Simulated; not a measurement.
# What PBE and CCSD(T) cost for C2H10OSi2

C2H10OSi2 (SMILES CO[SiH](C)[SiH3]) has 15 atoms, and is taken here as neutral and with spin multiplicity 1. A run at the CCSD(T)/def2-TZVPP level (317 basis functions) needed 9.6 s, on one NVIDIA H100 GPU and 2 threads of an AMD EPYC 7R13 (Zen 3). Every run below took under a minute.

Neighbour distances include: Si–Si 2.34 Å, Si–O 1.65 Å, Si–C 1.87 Å, C–O 1.41 Å. Single points, run with an electronic-structure code. Each run used one NVIDIA H100 GPU and 2 threads of an AMD EPYC 7R13 (Zen 3).

| Method | Basis | Energy (hartree) | Correlation energy (hartree) | HOMO–LUMO gap (eV) | Dipole (D) | Wall time | Notes |
| --- | --- | --- | --- | --- | --- | --- | --- |
| PBE-D4 | def2-TZVPP (317 functions) | −736.05804 | – | 5.78 | 1.65 | 4.6 s | also forces |
| r²SCAN-D4 | def2-TZVPP (317 functions) | −736.41381 | – | 6.39 | 1.67 | 6.0 s | also forces |
| B3LYP-D4 | def2-TZVPP (317 functions) | −736.62745 | – | 7.61 | 1.68 | 8.1 s | also forces |
| PBE0-D4 | def2-TZVPP (317 functions) | −736.13523 | – | 7.97 | – | 6.5 s |  |
| ωB97X-V | def2-TZVPP (317 functions) | −736.41740 | – | 12.33 | – | 10 s |  |
| B2PLYP | def2-TZVPP (317 functions) | −736.18105 | – | – | – | 5.5 s | 13 frozen orbitals |
| MP2 | def2-QZVPP (611 functions) | −735.33962 | −0.90307 | – | – | 11 s | 13 frozen orbitals |
| CCSD(T) | def2-TZVPP (317 functions) | −735.35304 | −0.94228 | – | – | 9.6 s | 13 frozen orbitals |

No ratio to PBE-D4/def2-TZVPP is drawn for the higher levels, because of different settings or a GPU on a shared host.

The CCSD(T)/def2-TZVPP run was launched with `dft run in.yaml --threads 2 --pin off --events-out ev --progress --plain --max-ram 32768MiB --backend cuda --devices 0, --max-vram 18GiB`.

Times are wall-clock times, each measured once on a shared host, where other jobs can slow it. Other jobs may have used the GPU too. The program was a development build of December 2026, and later builds may differ in speed. Unless noted, its times include a search for a lower state from other starts. Results belong to these settings; their convergence is not shown here.
